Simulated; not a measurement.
How long does CCSD(T) take for C2H4CuF?

C2H4CuF has 8 atoms, and is taken here as neutral and with spin multiplicity 1. A run at the CCSD(T)/def2-TZVPP level (213 basis functions) finished in 2.9 min, on 2 threads of an Arm Neoverse V1, building on an earlier run. Every run below took under five minutes.

Neighbour distances: Cu–F 1.76 Å, Cu–C 2.04 to 2.05 Å, C–C 1.38 Å, C–H 1.10 Å. Single points, computed with an electronic-structure code. Settings: no search from other starts. Each run used 2 threads of an Arm Neoverse V1.

Method      Basis                       Energy (hartree)  Correlation energy (hartree)  HOMO–LUMO gap (eV)  Wall time  Notes
LDA         def2-TZVP (162 functions)   −1814.95225       –                             3.17                1.5 s      started from an earlier run
PBE-D4      def2-TZVP (162 functions)   −1818.64911       –                             3.17                2.9 s      started from an earlier run
r²SCAN-D4   def2-TZVP (162 functions)   −1818.98841       –                             3.51                6.0 s      started from an earlier run
HF          STO-3G (37 functions)       −1795.37237       –                             8.96                0.55 s
HSE06-D4    def2-TZVP (162 functions)   −1818.63127       –                             4.90                4.4 s      started from an earlier run
r²SCAN0-D4  def2-TZVP (162 functions)   −1818.90200       –                             5.89                7.0 s      started from an earlier run
ωB97M-V     def2-TZVP (162 functions)   −1818.91962       –                             10.31               12 s       started from an earlier run
MP2         def2-TZVP (162 functions)   −1817.55630       −1.05904                      –                   2.9 s      12 frozen orbitals; started from an earlier run
RPA@PBE     def2-TZVP (162 functions)   −1817.91315       −1.49957                      –                   5.5 s      12 frozen orbitals; started from an earlier run
CCSD(T)     def2-TZVPP (213 functions)  −1817.63425       −1.13344                      –                   2.9 min    12 frozen orbitals; started from an earlier run

No ratio to PBE-D4/def2-TZVP is drawn for the higher levels, because of different settings or a start from an earlier run.

The CCSD(T)/def2-TZVPP run was launched with:
    dft run in.yaml --threads 2 --pin off --events-out ev --progress --plain --max-ram 4352MiB

Each time is the wall time of a single run on a host shared with other jobs, which makes it rough. The times of the program are those of a development build of December 2026. Results belong to these settings; their convergence is not shown here.
